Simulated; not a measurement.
# C6H10Cl at 2 levels of theory: results, times and hardware

C6H10Cl (SMILES C1CCC2(C1)C[Cl+]2) has 17 atoms, and is taken here with a charge of +1 and with spin multiplicity 1. A run at the r²SCAN-D4/def2-SVP level (152 basis functions) took 2.5 s, on 4 threads of an Arm Neoverse V2.

Neighbour distances: C–Cl 1.81 to 2.10 Å, C–C 1.46 to 1.54 Å, C–H 1.09 to 1.10 Å. Single points, computed with an electronic-structure code. Each one ran with 4 threads of an Arm Neoverse V2.
- r²SCAN-D4 (def2-SVP, 152 functions; no search from other starts): 2.5 s; energy −694.06236 hartree
- HF (STO-3G, 49 functions): 0.20 s; energy −684.62105 hartree

No cost ratio is given, since the runs differ in settings.

The r²SCAN-D4/def2-SVP run was launched with `dft run input.yaml --threads 4 --pin off --max-ram 7830MiB --events-out events.jsonl --progress --plain --runs-dir runs`.

Times are wall-clock times, each measured once on a host shared with other jobs, which makes it rough. The program was a development build of December 2026, and later builds may differ in speed. Unless noted, its times include a search for a lower state from other starts. Results belong to these settings; their convergence is not shown here.
